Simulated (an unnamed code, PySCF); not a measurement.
# Si3H8O2 at 4 levels of theory: results, times and hardware

Si3H8O2 (SMILES O[SiH]([SiH3])O[SiH3]) has 13 atoms, and is taken here as neutral and with spin multiplicity 1. An NMR calculation at the PBE0/pcSseg-1 level (146 basis functions) finished in 11 s in PySCF, on 1 thread of an Arm Neoverse V2.

Neighbour distances: Si–Si 2.29 Å, Si–O 1.61 to 1.63 Å, Si–H 1.46 to 1.47 Å, O–H 0.95 Å. NMR calculations, computed with PySCF 2.14.0 (with in-house routines). Settings: pcSseg-1 (146 functions); density fitting. Each run used 1 thread of an Arm Neoverse V2.
- BLYP (also field gradients and fields on a grid): 21 s; mean H shielding 27.61 ppm, HOMO–LUMO gap 5.76 eV
- CAM-B3LYP (continuum solvent, methanol): 14 s; mean H shielding 27.62 ppm, HOMO–LUMO gap 10.25 eV
- PBE0 (also field gradients): 11 s; mean H shielding 27.55 ppm, HOMO–LUMO gap 7.83 eV

No ratio to BLYP is drawn for CAM-B3LYP or PBE0, since the runs differ in settings.

Neighbour distances at the start: Si–Si 2.22 Å, Si–O 1.68 Å, Si–H 1.46 Å, O–H 1.01 Å. Geometry optimisation, computed with the unnamed code. Settings: STO-3G (45 functions), r²SCAN. Result: energy −1011.50390 hartree, dipole 1.39 D.

The r²SCAN/STO-3G run was launched with `dft run input.yaml --threads 1 --pin off --max-ram 2048MiB --backend cpu --events-out ev --progress --plain --runs-dir out`.

Each time is the wall time of a single run on a host shared with other jobs, which makes it rough. The unnamed code was a development build of December 2026. The results hold for the settings shown, and need not be converged.
